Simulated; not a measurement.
# B2H4Cl2: results and run times by method

B2H4Cl2 has 8 atoms, and is taken here as neutral and with spin multiplicity 1. A run at the CCSD(T)/def2-TZVPP level (202 basis functions) needed 57 s, on 4 threads of an Intel Xeon at 2.5 GHz, building on an earlier run. Every run below took under a minute.

Neighbour distances: B–Cl 1.77 Å, B–B 1.78 Å, B–H 1.20 to 1.33 Å. Single points, computed with an electronic-structure code. Settings: no search from other starts; started from an earlier run. Each run used 4 threads of an Intel Xeon at 2.5 GHz.

| Method | Basis | Energy (hartree) | Correlation energy (hartree) | HOMO–LUMO gap (eV) | Wall time | Notes |
| --- | --- | --- | --- | --- | --- | --- |
| PBE-D4 | def2-TZVP (160 functions) | −972.14556 | – | 5.28 | 3.1 s | also forces |
| revPBE-D4 | def2-TZVP (160 functions) | −972.44207 | – | 5.34 | 2.6 s |  |
| B97M-V | def2-TZVP (160 functions) | −972.39071 | – | 5.96 | 7.5 s |  |
| r²SCAN-D4 | def2-TZVP (160 functions) | −972.51298 | – | 5.88 | 3.7 s |  |
| HF | def2-TZVP (160 functions) | −970.78357 | – | 14.56 | 2.4 s |  |
| LC-ωPBE | def2-TZVP (160 functions) | −972.31919 | – | 12.65 | 4.2 s |  |
| PBE0-D4 | def2-TZVP (160 functions) | −972.23643 | – | 7.61 | 4.1 s |  |
| ωB97X-V | def2-TZVP (160 functions) | −972.46009 | – | 12.26 | 8.1 s |  |
| B2PLYP | def2-TZVP (160 functions) | −972.28281 | – | – | 6.5 s | 12 frozen orbitals |
| MP2 | def2-TZVP (160 functions) | −971.38909 | −0.60551 | – | 6.5 s | 12 frozen orbitals |
| RPA@PBE | def2-TZVP (160 functions) | −971.77957 | −1.04082 | – | 7.5 s | 12 frozen orbitals |
| CCSD(T) | def2-TZVPP (202 functions) | −971.48952 | −0.70498 | – | 57 s | 12 frozen orbitals |

No ratio to PBE-D4/def2-TZVP is drawn for the higher levels, since the runs differ in settings.

The CCSD(T)/def2-TZVPP run was launched with `dft run in.yaml --threads 4 --pin off --events-out ev --progress --plain --max-ram 3916MiB`.

Times are wall-clock times, each measured once on a shared host, where other jobs can slow it. The program was a development build of December 2026, and later builds may differ in speed. The results hold for the settings shown, and need not be converged.
